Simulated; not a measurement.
# SrN2 at 2 levels of theory: results, times and hardware

The system is a crystal of composition SrN2. A relaxation of cell and atoms at the r²SCAN level (6 atoms, 6×6×4 k mesh) needed 47 s, on 1 thread of an Intel Xeon 6975P-C (Granite Rapids). Every run below took under five minutes.

Starting cell: 6 atoms, space group C2/c, edges of 4.049, 4.049 and 6.990 Å, angles of 102.5°, 102.5° and 63.2°, 16.48 Å³ per atom. Relaxation of cell and atoms, computed with an electronic-structure code. Settings: plane waves to 500 eV with PAW; a 6×6×4 k mesh; no spin polarisation. r²SCAN took 47 s on 1 thread of an Intel Xeon 6975P-C (Granite Rapids). Result: relaxed volume 15.25 Å³/atom, no gap.

Starting cell: 6 atoms, space group C2/c, edges of 3.878, 3.878 and 6.804 Å, angles of 102°, 102° and 63.9°, 14.85 Å³ per atom. Relaxation of cell and atoms, run with an electronic-structure code. Further output: fields on a grid. Settings: plane waves to 420 eV with PAW; a 10×10×6 k mesh; no spin polarisation. PBEsol took 92 s on 1 thread of an Arm Neoverse V2. Result: relaxed volume 14.81 Å³/atom, no gap.

The r²SCAN run was launched with `dft run input.yaml --threads 1 --pin off --max-ram 2560MiB --backend cpu --events-out ev --progress --plain --runs-dir out`.

Times are wall-clock times, each measured once on a host shared with other jobs, which makes it rough. The program was a development build of December 2026, and later builds may differ in speed. The results hold for the settings shown, and need not be converged.
